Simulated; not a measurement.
The cost of calculations on PdAu2

PdAu2 has 3 atoms, and is taken here as neutral and with spin multiplicity 1. A run at the CCSD(T)/def2-TZVP level (120 basis functions) took 41 s, on 4 threads of an Arm Neoverse N1, building on an earlier run. Every run below took under a minute.

Neighbour distances: Au–Au 2.55 Å, Pd–Au 2.59 Å. Single points, computed with an electronic-structure code. Settings: def2-TZVP (120 functions); no search from other starts; core potential; started from an earlier run. Hardware for each run: 4 threads of an Arm Neoverse N1.

Method      Energy (hartree)  Correlation energy (hartree)  HOMO–LUMO gap (eV)  Dipole (D)  Wall time  Notes
PBE-D4      −399.50597        –                             0.47                2.23        2.3 s      also forces
r²SCAN-D4   −399.54740        –                             0.70                –           4.4 s
BHLYP-D4    −399.00473        –                             3.98                –           3.6 s
PBE0-D4     −399.36979        –                             2.32                –           2.9 s
r²SCAN0-D4  −399.37141        –                             2.47                –           5.5 s
CCSD(T)     −397.89626        −1.26373                      –                   –           41 s       no frozen orbitals

No ratio to PBE-D4 is drawn for the higher levels, since the runs differ in settings.

The CCSD(T) run was launched with:
    dft run in.yaml --threads 4 --pin off --events-out ev --progress --plain --max-ram 3916MiB

Times are wall-clock times, each measured once on a host shared with other jobs, which makes it rough. The times of the program are those of a development build of December 2026. The results hold for the settings shown, and need not be converged.
